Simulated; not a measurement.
# C6H4FNSe: results and run times by method

C6H4FNSe (SMILES N#Cc1[se]ccc1CF) has 13 atoms, and is taken here as neutral and with spin multiplicity 3, which need not be its ground state. A run at the PBE0/def2-SVPD level (236 basis functions) finished in 17 s, on 4 threads of an Arm Neoverse V2. Every run below took under a minute.

Neighbour distances include: C–Se 1.85 to 1.87 Å, C–F 1.37 Å, C–N 1.16 Å, C–C 1.37 to 1.50 Å. Single point, computed with an electronic-structure code. Settings: def2-SVPD (236 functions); unrestricted. PBE0 took 17 s on 4 threads of an Arm Neoverse V2. Result: energy −2785.76956 hartree.

Another geometry was used too. Neighbour distances include: C–Se 1.85 to 1.88 Å, C–F 1.37 Å, C–N 1.15 Å, C–C 1.36 to 1.50 Å. Single point, computed with an electronic-structure code. Settings: def2-SVP (164 functions); unrestricted; no search from other starts. r²SCAN-D4 took 6.0 s on 4 threads of an Arm Neoverse V2. Result: energy −2786.25078 hartree.

The PBE0/def2-SVPD run was launched with `dft run input.yaml --threads 4 --pin off --max-ram 7830MiB --events-out events.jsonl --progress --plain --runs-dir runs`.

Each time is the wall time of a single run on a shared host, where other jobs can slow it. The program was a development build of December 2026, and later builds may differ in speed. Unless noted, its times include a search for a lower state from other starts. The results hold for the settings shown, and need not be converged.
